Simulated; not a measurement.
# The cost of calculations on TiO2

The system is a crystal of composition TiO2. A relaxation of cell and atoms at the r²SCAN level (12 atoms, 9×9×3 k mesh) needed 1.7 min, on 4 threads of an Arm Neoverse V2.

Starting cell: 12 atoms, space group Cmcm, edges of 5.018, 5.018 and 10.235 Å, angles of 90°, 90° and 145.8°, 12.06 Å³ per atom. Relaxations of cell and atoms, run with an electronic-structure code. Settings: a 9×9×3 k mesh; no spin polarisation. Each run used 4 threads of an Arm Neoverse V2.

| Method | Basis | Relaxed volume (Å³/atom) | Gap (eV) | Wall time | Notes |
| --- | --- | --- | --- | --- | --- |
| PBE | PAW, 420 eV | 11.97 | 2.65 | 62 s |  |
| revPBE | PAW, 420 eV | 12.28 | 2.69 | 70 s |  |
| r²SCAN | PAW, 500 eV | 11.62 | 3.03 | 1.7 min | also fields on a grid |

No ratio to PBE is drawn for r²SCAN, since the runs differ in settings.

The r²SCAN run was launched with `dft run input.yaml --threads 4 --pin off --max-ram 11264MiB --backend cpu --events-out ev --progress --plain --runs-dir out`.

Each time is the wall time of a single run on a shared host, where other jobs can slow it. The program was a development build of December 2026, and later builds may differ in speed. Gaps are read on the k mesh, which can miss the band edges. The results hold for the settings shown, and need not be converged.
